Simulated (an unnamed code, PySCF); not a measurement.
How long does CCSD(T) take for CH9NOSi2?

CH9NOSi2 (SMILES CN([SiH3])[SiH2]O) has 14 atoms, and is taken here as neutral and with spin multiplicity 1. A run at the CCSD(T)/def2-TZVPP level (303 basis functions) finished in 11 s in the unnamed code, on one NVIDIA H100 GPU and 2 threads of an AMD EPYC 7R13 (Zen 3).

Neighbour distances include: Si–O 1.65 Å, Si–N 1.72 to 1.73 Å, C–N 1.46 Å, Si–H 1.48 to 1.49 Å. Single points, computed with the unnamed code. Hardware for each run: one NVIDIA H100 GPU and 2 threads of an AMD EPYC 7R13 (Zen 3).

Method     Basis                       Energy (hartree)  Correlation energy (hartree)  HOMO–LUMO gap (eV)  Dipole (D)  Wall time  Notes
PBE-D4     def2-TZVPP (303 functions)  −752.14740        –                             5.38                2.07        7.0 s      also forces
r²SCAN-D4  def2-TZVPP (303 functions)  −752.51099        –                             6.08                2.12        10 s       also forces
B3LYP-D4   def2-TZVPP (303 functions)  −752.72761        –                             7.07                2.10        10 s       also forces
PBE0-D4    def2-TZVPP (303 functions)  −752.22153        –                             7.54                –           10 s
ωB97X-V    def2-TZVPP (303 functions)  −752.51393        –                             11.87               –           9.5 s
B2PLYP     def2-TZVPP (303 functions)  −752.28399        –                             –                   –           7.0 s      13 frozen orbitals
MP2        def2-QZVPP (581 functions)  −751.44765        −0.94619                      –                   –           13 s       13 frozen orbitals
CCSD(T)    def2-TZVPP (303 functions)  −751.44351        −0.96952                      –                   –           11 s       13 frozen orbitals

No ratio to PBE-D4/def2-TZVPP is drawn for the higher levels, because of different settings or a GPU on a shared host.

Another geometry was used too. Neighbour distances include: Si–O 1.67 Å, Si–N 1.74 to 1.75 Å, C–N 1.46 Å, Si–H 1.48 to 1.50 Å. NMR calculations, computed with PySCF 2.14.0 (with in-house routines). Settings: pcSseg-1 (144 functions); density fitting. Each run used 1 thread of an Intel Xeon Platinum 8488C (Sapphire Rapids).

Method  Mean C shielding (ppm)  Mean H shielding (ppm)  HOMO–LUMO gap (eV)
PBE     141.8                   27.38                   5.48
B3LYP   142.2                   27.75                   7.21

The CCSD(T)/def2-TZVPP run was launched with:
    dft run in.yaml --threads 2 --pin off --events-out ev --progress --plain --max-ram 32768MiB --backend cuda --devices 0, --max-vram 18GiB

Each time is the wall time of a single run on a host shared with other jobs, which makes it rough. Other jobs may have used the GPU too. The times of the unnamed code are those of a development build of December 2026. Unless noted, its times include a search for a lower state from other starts. Results belong to these settings; their convergence is not shown here.
